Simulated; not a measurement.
# H4O4: results and run times by method

H4O4 (SMILES O.OOO) has 8 atoms, and is taken here as neutral and with spin multiplicity 1. A run at the revPBE0-D3(BJ)/def2-TZVPD level (196 basis functions) took 10 s, on 1 thread of an Intel Xeon at 2.5 GHz (Skylake/Cascade Lake).

Neighbour distances: O–O 1.39 Å, O–H 0.96 to 0.98 Å. No bond of normal length joins H2O and H2O3, which come within 2.09 Å. Single points, computed with an electronic-structure code. Each run used 1 thread of an Intel Xeon at 2.5 GHz (Skylake/Cascade Lake).
- SVWN5 (def2-TZVPD, 196 functions): 4.5 s; energy −301.12562 hartree
- revPBE0-D3(BJ) (def2-TZVPD, 196 functions): 10 s; energy −303.11676 hartree
- r²SCANh-D3(BJ)-ATM (def2-TZVPD, 196 functions): 14 s; energy −303.09592 hartree
- ωB97X-V (def2-TZVPD, 196 functions): 26 s; energy −303.15905 hartree
- B2PLYP (pcseg-1, 76 functions; 4 frozen orbitals): 6.3 s; energy −302.79365 hartree
- CCSD(T) (pcseg-1, 76 functions; 4 frozen orbitals): 12 s; energy −302.30677 hartree, correlation energy −0.82157 hartree

At the same numerical settings on the same kind of machine, ωB97X-V/def2-TZVPD took about 5.8 times as long as SVWN5/def2-TZVPD. No ratio to SVWN5/def2-TZVPD is drawn for B2PLYP/pcseg-1 or CCSD(T)/pcseg-1, since the runs differ in settings.

The revPBE0-D3(BJ)/def2-TZVPD run was launched with `dft run input.yaml --threads 1 --pin off --max-ram 2610MiB --events-out events.jsonl --progress --plain --runs-dir runs`.

Times are wall-clock times, each measured once on a shared host, where other jobs can slow it. The program was a development build of December 2026, and later builds may differ in speed. Unless noted, its times include a search for a lower state from other starts. Results belong to these settings; their convergence is not shown here.
